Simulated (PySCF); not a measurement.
# How long does PBE0 take for C4H9O4P?

C4H9O4P (SMILES CCOP1(=O)OCCO1) has 18 atoms, and is taken here as neutral and with spin multiplicity 1. An NMR calculation at the PBE0/pcSseg-1 level (205 basis functions) needed 34 s in PySCF, on 1 thread of an Arm Neoverse V1. Every run below took under a minute.

Neighbour distances: P–O 1.47 to 1.63 Å, C–O 1.42 to 1.43 Å, C–C 1.51 to 1.53 Å, C–H 1.10 Å. NMR calculations, computed with PySCF 2.14.0 (with in-house routines). Settings: pcSseg-1 (205 functions); density fitting. Each one ran with 1 thread of an Arm Neoverse V1.

| Method | Mean C shielding (ppm) | Mean H shielding (ppm) | HOMO–LUMO gap (eV) | Wall time | Notes |
| --- | --- | --- | --- | --- | --- |
| PBE0 | 129.7 | 27.98 | 9.35 | 34 s | continuum solvent, dichloromethane |
| WP04 | 115.4 | 28.37 | 8.45 | 35 s | continuum solvent, chloroform |
| ωB97X-D | 129.9 | 28.14 | 13.14 | 46 s | continuum solvent, chloroform |

No ratio to PBE0 is drawn for WP04 or ωB97X-D, since the runs differ in settings.

Each time is the wall time of a single run on a host shared with other jobs, which makes it rough. The results hold for the settings shown, and need not be converged.
